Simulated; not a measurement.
# How long does HSE06 take for Zr2Al3?

The system is a crystal of composition Zr2Al3. A run at the HSE06 level (10 atoms, 4×4×4 k mesh) finished in 40 s, on 8 threads of an Intel Xeon Platinum 8488C (Sapphire Rapids).

Cell: 10 atoms, space group Fdd2, edges of 7.448, 5.521 and 8.404 Å, angles of 60.5°, 40.2° and 79.3°, 18.29 Å³ per atom. Single points with forces and stress, computed with an electronic-structure code. Settings: no spin polarisation.

| Method | Basis | k mesh | Gap (eV) | Pressure (GPa) | Largest force (eV/Å) | Wall time | Hardware |
| --- | --- | --- | --- | --- | --- | --- | --- |
| PBEsol | PAW (an earlier set), 420 eV | 12×12×12 | none | 0.0 | 0.003 | 39 s | 4 threads, Arm Neoverse V2 |
| r²SCAN | PAW (an earlier set), 500 eV | 8×8×8 | none | 2.1 | 0.211 | 36 s | 4 threads, Arm Neoverse V2 |
| HSE06 | PAW (an earlier set), 420 eV | 4×4×4 | none | 1.5 | 0.099 | 40 s | 8 threads, Intel Xeon Platinum 8488C (Sapphire Rapids) |

No ratio to PBEsol is drawn for r²SCAN or HSE06, since the runs differ in hardware or settings.

Starting cell: 10 atoms, space group Fdd2, edges of 7.502, 5.540 and 8.455 Å, angles of 60.7°, 40.1° and 79.3°, 18.57 Å³ per atom. Relaxations of cell and atoms, computed with an electronic-structure code. Settings: an 8×8×8 k mesh; no spin polarisation.

| Method | Basis | Relaxed volume (Å³/atom) | Gap (eV) | Wall time | Hardware |
| --- | --- | --- | --- | --- | --- |
| PBE | PAW (an earlier set), 420 eV | 18.76 | none | 2.2 min | 4 threads, Arm Neoverse V1 |
| r²SCAN | PAW (an earlier set), 500 eV | 18.61 | none | 2.7 min | 4 threads, Arm Neoverse V2 |

No cost ratio is given, since the runs differ in hardware and settings.

The HSE06 run was launched with `dft run input.yaml --threads 8 --pin off --max-ram 22528MiB --backend cpu --events-out ev --progress --plain --runs-dir out`.

Times are wall-clock times, each measured once on a host shared with other jobs, which makes it rough. The times of the program are those of a development build of December 2026. Results belong to these settings; their convergence is not shown here.
